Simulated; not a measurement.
# The cost of calculations on C2H6N2S

C2H6N2S (SMILES CNC(N)=S) has 11 atoms, and is taken here as neutral and with spin multiplicity 1. A run at the CCSD(T)/def2-TZVPP level (250 basis functions) needed 2.8 min, on 4 threads of an Arm Neoverse V1. Every run below took under five minutes.

Neighbour distances: C–S 1.66 Å, C–N 1.35 to 1.44 Å, N–H 1.00 to 1.01 Å, C–H 1.09 to 1.10 Å. Single points, run with an electronic-structure code. Hardware for each run: 4 threads of an Arm Neoverse V1.

| Method | Basis | Energy (hartree) | Correlation energy (hartree) | HOMO–LUMO gap (eV) | Dipole (D) | Wall time | Notes |
| --- | --- | --- | --- | --- | --- | --- | --- |
| PBE-D4 | def2-TZVPP (250 functions) | −587.22635 | – | 3.97 | 5.50 | 2.9 s | also forces |
| r²SCAN-D4 | def2-TZVPP (250 functions) | −587.48956 | – | 4.40 | 5.68 | 5.5 s | also forces |
| PBE0-D4 | def2-TZVPP (250 functions) | −587.26985 | – | 6.09 | – | 3.1 s |  |
| ωB97M-V | def2-TZVPP (250 functions) | −587.51970 | – | 9.98 | 5.69 | 12 s | also forces |
| ωB97X-V | def2-TZVPP (250 functions) | −587.50135 | – | 10.55 | – | 8.0 s |  |
| B2PLYP | def2-TZVPP (250 functions) | −587.33522 | – | – | – | 6.5 s | 9 frozen orbitals |
| MP2 | def2-QZVPP (478 functions) | −586.76564 | −0.98840 | – | – | 24 s | 9 frozen orbitals |
| CCSD(T) | def2-TZVPP (250 functions) | −586.75876 | −1.00172 | – | – | 2.8 min | 9 frozen orbitals |

At the same numerical settings on the same kind of machine, r²SCAN-D4/def2-TZVPP took about 1.9 times as long as PBE-D4/def2-TZVPP, and ωB97M-V/def2-TZVPP about 4.1 times. No ratio to PBE-D4/def2-TZVPP is drawn for the other higher levels, since the runs differ in settings.

The CCSD(T)/def2-TZVPP run was launched with `dft run in.yaml --threads 4 --pin off --events-out ev --progress --plain --max-ram 10444MiB`.

Times are wall-clock times, each measured once on a host shared with other jobs, which makes it rough. The times of the program are those of a development build of December 2026. Unless noted, its times include a search for a lower state from other starts. Results belong to these settings; their convergence is not shown here.
